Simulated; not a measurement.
# Timings for HfSi4: PBE, CCSD(T) and more

HfSi4 has 5 atoms, and is taken here as neutral and with spin multiplicity 1. A run at the CCSD(T)/def2-TZVPP level (224 basis functions) took 84 s, on 4 threads of an Arm Neoverse V2, building on an earlier run. Every run below took under five minutes.

Neighbour distances: Hf–Si 2.50 to 2.62 Å, Si–Si 2.27 to 2.35 Å. Single points, run with an electronic-structure code. Settings: no search from other starts; core potential; started from an earlier run. Each run used 4 threads of an Arm Neoverse V2.

| Method | Basis | Energy (hartree) | Correlation energy (hartree) | HOMO–LUMO gap (eV) | Dipole (D) | Wall time | Notes |
| --- | --- | --- | --- | --- | --- | --- | --- |
| PBE-D4 | def2-TZVP (188 functions) | −1205.37921 | – | 0.76 | 4.87 | 2.7 s | also forces |
| r²SCAN-D4 | def2-TZVP (188 functions) | −1205.82763 | – | 1.11 | – | 5.5 s |  |
| PBE0-D4 | def2-TZVP (188 functions) | −1205.42269 | – | 2.30 | – | 4.3 s |  |
| r²SCANh-D4 | def2-TZVP (188 functions) | −1205.79780 | – | 1.68 | – | 6.0 s |  |
| ωB97X-V | def2-TZVP (188 functions) | −1205.64049 | – | 5.84 | – | 9.5 s |  |
| CCSD(T) | def2-TZVPP (224 functions) | −1203.90113 | −0.85284 | – | – | 84 s | 20 frozen orbitals |

No ratio to PBE-D4/def2-TZVP is drawn for the higher levels, since the runs differ in settings.

The CCSD(T)/def2-TZVPP run was launched with `dft run in.yaml --threads 4 --pin off --events-out ev --progress --plain --max-ram 4787MiB`.

Times are wall-clock times, each measured once on a shared host, where other jobs can slow it. The times of the program are those of a development build of December 2026. Results belong to these settings; their convergence is not shown here.
